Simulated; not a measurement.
# CoC127: results and run times by method

The system is a supercell of composition CoC127 with a charge of −1 per cell. A run at the HSE06 level (128 atoms, 1×1×1 shifted k mesh) finished in 18 s, on one NVIDIA GB200 GPU and 8 threads of an Arm Neoverse V2. Every run below took under a minute.

Cell: 128 atoms, edges of 10.052 Å, angles of 60°, 5.61 Å³ per atom. Single point with forces, populations and analysis of states, computed with an electronic-structure code. Settings: plane waves to 420 eV with PAW; a 1×1×1 shifted k mesh; no spin polarisation; symmetry off. HSE06 took 18 s on one NVIDIA GB200 GPU and 8 threads of an Arm Neoverse V2. Result: gap 2.18 eV, largest force 0.343 eV/Å.

Starting cell: 128 atoms, edges of 10.052 Å, angles of 60°, 5.61 Å³ per atom. Its atoms' positions may differ from those above. Relaxation of the atoms, computed with an electronic-structure code. Further output: populations. Settings: plane waves to 420 eV with PAW; a 1×1×1 shifted k mesh; no spin polarisation; symmetry off. PBEsol took 15 s on one NVIDIA GB200 GPU and 8 threads of an Arm Neoverse V2. Result: gap 0.61 eV.

The HSE06 run was launched with `dft run in.yaml --threads 8 --pin off --max-ram 118750MiB --runs-dir r --events-out ev --progress --plain --backend cuda --devices 0, --max-vram 170GiB`.

Each time is the wall time of a single run on a host shared with other jobs, which makes it rough. Other jobs may have used the GPU too. The times of the program are those of a development build of December 2026. Gaps lie between the cell's highest filled and lowest empty level on the k mesh. The 1×1×1 mesh is coarse, and a denser one would cost more. Results belong to these settings; their convergence is not shown here.
